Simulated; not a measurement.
# CH7InN: results and run times by method

CH7InN (SMILES [CH3][InH][NH3+]) has 10 atoms, and is taken here with a charge of +1 and with spin multiplicity 1. A run at the CCSD(T)/def2-TZVP level (154 basis functions) finished in 36 s, on 2 threads of an Arm Neoverse V1. Every run below took under a minute.

Neighbour distances include: In–N 2.42 Å, In–C 2.15 Å, In–H 1.71 Å, N–H 1.03 Å. Single points, computed with an electronic-structure code. Settings: core potential. Hardware for each run: 2 threads of an Arm Neoverse V1.
- PBE0 (def2-TZVPD, 193 functions; also forces): 5.1 s; energy −286.90050 hartree, HOMO–LUMO gap 6.81 eV
- CCSD(T) (def2-TZVP, 154 functions; 6 frozen orbitals): 36 s; energy −286.15505 hartree, correlation energy −0.71877 hartree

No ratio is drawn from the two times, since the runs differ in settings.

Another geometry was used too. Neighbour distances include: In–N 2.44 Å, In–C 2.23 Å, In–H 1.74 Å, N–H 1.02 Å. Single point, computed with an electronic-structure code. Settings: def2-SVP (89 functions); no search from other starts; core potential. r²SCAN-D4 took 1.5 s on 2 threads of an Arm Neoverse V1. Result: energy −286.90481 hartree.

The CCSD(T)/def2-TZVP run was launched with `dft run input.yaml --threads 2 --pin off --max-ram 4350MiB --events-out events.jsonl --progress --plain --runs-dir runs`.

Each time is the wall time of a single run on a host shared with other jobs, which makes it rough. The program was a development build of December 2026, and later builds may differ in speed. Unless noted, its times include a search for a lower state from other starts. The results hold for the settings shown, and need not be converged.
